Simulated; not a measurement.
# Timings for CuCd16Si15P32: r²SCAN and HSE06

The system is a supercell of composition CuCd16Si15P32 with a charge of +1 per cell. A run at the HSE06 level (64 atoms, 1×1×1 shifted k mesh) needed 23 s, on one NVIDIA GB200 GPU and 8 threads of an Arm Neoverse V2. Every run below took under a minute.

Cell: 64 atoms, edges of 11.289, 11.289 and 10.501 Å, angles of 90°, 20.91 Å³ per atom. Single points with forces, populations and analysis of states, computed with an electronic-structure code. Settings: a 1×1×1 shifted k mesh; no spin polarisation; symmetry off. Hardware for each run: one NVIDIA GB200 GPU and 8 threads of an Arm Neoverse V2.

| Method | Basis | Gap (eV) | Largest force (eV/Å) | Wall time |
| --- | --- | --- | --- | --- |
| r²SCAN | PAW, 500 eV | 0.30 | 0.224 | 4.5 s |
| HSE06 | PAW, 420 eV | – | 0.361 | 23 s |

No ratio is drawn from the two times, since the runs differ in settings. At one k point in this cell, the results of HSE06 may be off.

The HSE06 run was launched with `dft run in.yaml --threads 8 --pin off --max-ram 118750MiB --runs-dir r --events-out ev --progress --plain --backend cuda --devices 0, --max-vram 170GiB`.

Times are wall-clock times, each measured once on a shared host, where other jobs can slow it. Other jobs may have used the GPU too. The times of the program are those of a development build of December 2026. Gaps lie between the cell's highest filled and lowest empty level on the k mesh. The results hold for the settings shown, and need not be converged.
